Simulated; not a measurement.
# What HF and r²SCAN cost for CH3CuOS

CH3CuOS has 7 atoms, and is taken here as neutral and with spin multiplicity 1. A run at the r²SCAN-D4/def2-SVP level (92 basis functions) needed 1.3 s, on 2 threads of an Intel Xeon 6975P-C (Granite Rapids).

Neighbour distances include: Cu–S 2.36 Å, Cu–O 2.05 Å, Cu–C 2.48 Å, C–S 1.68 Å. No bond of normal length joins CH2CuOS and H, which come within 0.87 Å. Single points, run with an electronic-structure code. Hardware for each run: 2 threads of an Intel Xeon 6975P-C (Granite Rapids).
- r²SCAN-D4 (def2-SVP, 92 functions; no search from other starts): 1.3 s; energy −2153.28063 hartree, HOMO–LUMO gap 2.12 eV
- HF (STO-3G, 40 functions): 0.60 s; energy −2126.36467 hartree

No cost ratio is given, since the runs differ in settings.

The r²SCAN-D4/def2-SVP run was launched with `dft run input.yaml --threads 2 --pin off --max-ram 4350MiB --events-out events.jsonl --progress --plain --runs-dir runs`.

Each time is the wall time of a single run on a shared host, where other jobs can slow it. The times of the program are those of a development build of December 2026. Unless noted, its times include a search for a lower state from other starts. The results hold for the settings shown, and need not be converged.
